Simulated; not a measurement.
# BSnSiH7 at 2 levels of theory: results, times and hardware

BSnSiH7 has 10 atoms, and is taken here as neutral and with spin multiplicity 1. A run at the CCSD(T)/def2-TZVP level (160 basis functions) took 15 s, on 2 threads of an Intel Xeon 6975P-C (Granite Rapids). Every run below took under a minute.

Neighbour distances include: Sn–Si 2.75 Å, B–Sn 2.46 Å, B–Si 2.06 Å, Sn–H 1.78 Å. Single points, computed with an electronic-structure code. Settings: core potential. Each run used 2 threads of an Intel Xeon 6975P-C (Granite Rapids).
- PBE0 (def2-TZVPD, 199 functions; also forces): 4.2 s; energy −532.67392 hartree, HOMO–LUMO gap 5.14 eV, dipole 1.72 D
- CCSD(T) (def2-TZVP, 160 functions; 10 frozen orbitals): 15 s; energy −531.64056 hartree, correlation energy −0.64067 hartree

No ratio is drawn from the two times, since the runs differ in settings.

The CCSD(T)/def2-TZVP run was launched with `dft run input.yaml --threads 2 --pin off --max-ram 4350MiB --events-out events.jsonl --progress --plain --runs-dir runs`.

Each time is the wall time of a single run on a host shared with other jobs, which makes it rough. The program was a development build of December 2026, and later builds may differ in speed. Unless noted, its times include a search for a lower state from other starts. Results belong to these settings; their convergence is not shown here.
